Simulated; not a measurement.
# Timings for Ge3O4: PBE, PBE-QIDH and more

Ge3O4 has 7 atoms, and is taken here as neutral and with spin multiplicity 3, which need not be its ground state. A run at the PBE-QIDH/def2-TZVP level (268 basis functions) finished in 14 s, on 4 threads of an AMD EPYC 9R45 (Zen 5), building on an earlier run. Every run below took under a minute.

Neighbour distances: Ge–Ge 2.78 Å, Ge–O 1.75 to 1.97 Å. Single points, computed with an electronic-structure code. Settings: def2-TZVP (268 functions); unrestricted; no search from other starts. Each run used 4 threads of an AMD EPYC 9R45 (Zen 5).
- PBE-D4 (started from an earlier run): 3.7 s; energy −6530.85985 hartree
- PBE0-D4: 33 s; energy −6530.98023 hartree
- PBE-QIDH (31 frozen orbitals; started from an earlier run): 14 s; energy −6529.93045 hartree

No ratio to PBE-D4 is drawn for PBE0-D4 or PBE-QIDH, because of different settings or a start from an earlier run.

The PBE-QIDH run was launched with `dft run in.yaml --threads 4 --pin off --events-out ev --progress --plain --max-ram 4787MiB`.

Times are wall-clock times, each measured once on a host shared with other jobs, which makes it rough. The program was a development build of December 2026, and later builds may differ in speed. The results hold for the settings shown, and need not be converged.
